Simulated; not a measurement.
# Si52N: results and run times by method

The system is a supercell of composition Si52N. A run at the HSE06 level (53 atoms, 1×1×1 shifted k mesh) needed 59 s, on one NVIDIA H100 GPU and 4 threads of an AMD EPYC 7R13 (Zen 3), building on an earlier run.

Cell: 53 atoms, edges of 11.604 Å, angles of 60°, 20.84 Å³ per atom. Single points with forces, computed with an electronic-structure code. Settings: spin-polarised; total moment held. Hardware for each run: one NVIDIA H100 GPU and 4 threads of an AMD EPYC 7R13 (Zen 3).

| Method | Basis | k mesh | Gap (eV) | Largest force (eV/Å) | Net moment (μB) | Wall time | Notes |
| --- | --- | --- | --- | --- | --- | --- | --- |
| r²SCAN | PAW, 500 eV | 2×2×2 shifted | 0.07 | 0.125 | 1.00 | 19 s |  |
| HSE06 | PAW, 420 eV | 1×1×1 shifted | 0.82 | 0.382 | 1.00 | 59 s | started from an earlier run; also populations, field gradients and analysis of states |

No cost ratio is given, since the runs differ in settings. At one k point in this cell, the results of HSE06 may be off.

Times are wall-clock times, each measured once on a host shared with other jobs, which makes it rough. Other jobs may have used the GPU too. The program was a development build of December 2026, and later builds may differ in speed. With spin, its times can include a search for a lower state. Gaps lie between the cell's highest filled and lowest empty level on the k mesh. Results belong to these settings; their convergence is not shown here.
